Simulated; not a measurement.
Timings for NaGa: PBE, CCSDT and more

NaGa has 2 atoms, and is taken here with a charge of +1 and with spin multiplicity 2. A run at the CCSDT/cc-pVQZ level (127 basis functions) finished in 2.9 min, on 1 thread of an Arm Neoverse V2. Every run below took under five minutes.

Neighbour distances: Na–Ga 3.39 Å. Single points, computed with an electronic-structure code. Hardware for each run: 1 thread of an Arm Neoverse V2.

Method         Basis                      Energy (hartree)  Correlation energy (hartree)  Wall time  Notes
PBE            cc-pVQZ (127 functions)    −2086.56606       –                             10 s       unrestricted
B97M-V         cc-pVQZ (127 functions)    −2086.55991       –                             36 s       unrestricted
r²SCAN         cc-pVQZ (127 functions)    −2086.92652       –                             24 s       unrestricted
HF             cc-pVQZ (127 functions)    −2084.97267       –                             7.5 s      unrestricted
B3LYP          cc-pVQZ (127 functions)    −2087.03930       –                             6.5 s      unrestricted
PBE0           cc-pVQZ (127 functions)    −2086.61746       –                             7.0 s      unrestricted
ωB97M-V        cc-pVQZ (127 functions)    −2086.85308       –                             29 s       unrestricted
B2PLYP         cc-pVQZ (127 functions)    −2086.44451       –                             9.5 s      19 frozen orbitals; unrestricted
MP2            pcseg-2 (62 functions)     −2084.96202       −0.03239                      1.9 s      19 frozen orbitals; unrestricted
RPA@PBE        cc-pVQZ (127 functions)    −2085.04609       −0.10017                      18 s       19 frozen orbitals; unrestricted
MRCISD+Q(3,5)  6-31G (42 functions)       −2084.61904       –                             2.3 s      frozen core; restricted open-shell
CCSD(T)        cc-pVQZ (127 functions)    −2085.02056       −0.04785                      17 s       19 frozen orbitals; unrestricted
CCSDT          cc-pVQZ (127 functions)    −2085.02084       −0.04813                      2.9 min    19 frozen orbitals; unrestricted
full CI        def2-mTZVP (50 functions)  −2084.96464       –                             3.5 s      19 frozen orbitals; restricted open-shell; also forces

No ratio to PBE/cc-pVQZ is drawn for the higher levels, because of different settings or searches for a lower state. CCSDT/cc-pVQZ lies 0.28 millihartree below CCSD(T)/cc-pVQZ.

The CCSDT/cc-pVQZ run was launched with:
    dft run in.yaml --threads 1 --pin off --events-out ev --progress --plain --max-ram 2393MiB

Times are wall-clock times, each measured once on a shared host, where other jobs can slow it. The program was a development build of December 2026, and later builds may differ in speed. Unless noted, its times include a search for a lower state from other starts. Results belong to these settings; their convergence is not shown here.
